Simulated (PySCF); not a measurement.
# The cost of calculations on C5H7FO2

C5H7FO2 (SMILES CC(=O)C(F)=C(C)O) has 15 atoms, and is taken here as neutral and with spin multiplicity 1. An NMR calculation at the PBE0/pcSseg-1 level (171 basis functions) finished in 15 s in PySCF, on 1 thread of an Intel Xeon 6975P-C (Granite Rapids). Every run below took under a minute.

Neighbour distances include: C–F 1.38 Å, C–O 1.22 to 1.34 Å, C–C 1.35 to 1.51 Å, O–H 0.97 Å. NMR calculation, computed with PySCF 2.14.0 (with in-house routines). Settings: pcSseg-1 (171 functions); density fitting. PBE0 took 15 s on 1 thread of an Intel Xeon 6975P-C (Granite Rapids). Result: mean C shielding 75.8 ppm, mean H shielding 28.89 ppm, HOMO–LUMO gap 5.72 eV.

Another geometry was used too. Neighbour distances include: C–F 1.36 Å, C–O 1.23 to 1.32 Å, C–C 1.36 to 1.50 Å, O–H 1.00 Å. NMR calculation, run with PySCF 2.14.0 (with in-house routines). Settings: pcSseg-1 (171 functions); density fitting. B3LYP took 17 s on 1 thread of an Intel Xeon Platinum 8581C (Emerald Rapids). Result: mean C shielding 67.1 ppm, mean H shielding 28.09 ppm, HOMO–LUMO gap 4.99 eV.

Times are wall-clock times, each measured once on a host shared with other jobs, which makes it rough. The results hold for the settings shown, and need not be converged.
